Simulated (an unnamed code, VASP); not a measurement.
How long does r²SCAN take for RbP?

The system is a crystal of composition RbP. A run at the r²SCAN level (2 atoms, 5×5×5 k mesh) took 38 s in VASP, with 1 MPI rank on an AMD EPYC 9R45 (Zen 5).

Starting cell: 2 atoms, space group F-43m, edges of 4.515 Å, angles of 60°, 32.55 Å³ per atom. Relaxation of cell and atoms, computed with the unnamed code. Settings: plane waves to 420 eV with PAW; a 6×6×6 k mesh; no spin polarisation; PBE. Result: relaxed volume 55.65 Å³/atom, no gap.

Another cell: 2 atoms, space group F-43m, edges of 4.614 Å, angles of 60°, 34.73 Å³ per atom. Single point, run with VASP 6.6.1. Settings: plane waves to 520 eV with PAW (P, Rb_sv); a 5×5×5 k mesh; no spin polarisation. r²SCAN took 38 s with 1 MPI rank on an AMD EPYC 9R45 (Zen 5). Result: no gap, pressure 9.6 GPa.

The time of r²SCAN includes a first step with PBE, which took 6.8 s.

Each step of the r²SCAN run was launched with:
    mpirun -np 1 vasp_std > vasp.out

Times are wall-clock times, each measured once on a host shared with other jobs, which makes it rough. The unnamed code was a development build of December 2026. Results belong to these settings; their convergence is not shown here.
